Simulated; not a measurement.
# How long does r²SCAN take for AlSnSiH3F2?

AlSnSiH3F2 has 8 atoms, and is taken here as neutral and with spin multiplicity 1. A run at the r²SCAN-D4/def2-SVP level (105 basis functions) took 1.3 s, on 2 threads of an Intel Xeon 6975P-C (Granite Rapids).

Neighbour distances include: Sn–Si 2.62 Å, Al–Si 2.56 Å, Al–F 1.66 to 1.71 Å, Sn–H 1.83 Å. Single points, run with an electronic-structure code. Hardware for each run: 2 threads of an Intel Xeon 6975P-C (Granite Rapids).
- r²SCAN-D4 (def2-SVP, 105 functions; no search from other starts; core potential): 1.3 s; energy −947.41392 hartree, HOMO–LUMO gap 1.51 eV
- HF (STO-3G, 58 functions): 0.50 s; energy −6685.71693 hartree

No ratio is drawn from the two times, since the runs differ in settings.

The r²SCAN-D4/def2-SVP run was launched with `dft run input.yaml --threads 2 --pin off --max-ram 4350MiB --events-out events.jsonl --progress --plain --runs-dir runs`.

Times are wall-clock times, each measured once on a host shared with other jobs, which makes it rough. The program was a development build of December 2026, and later builds may differ in speed. Unless noted, its times include a search for a lower state from other starts. Results belong to these settings; their convergence is not shown here.
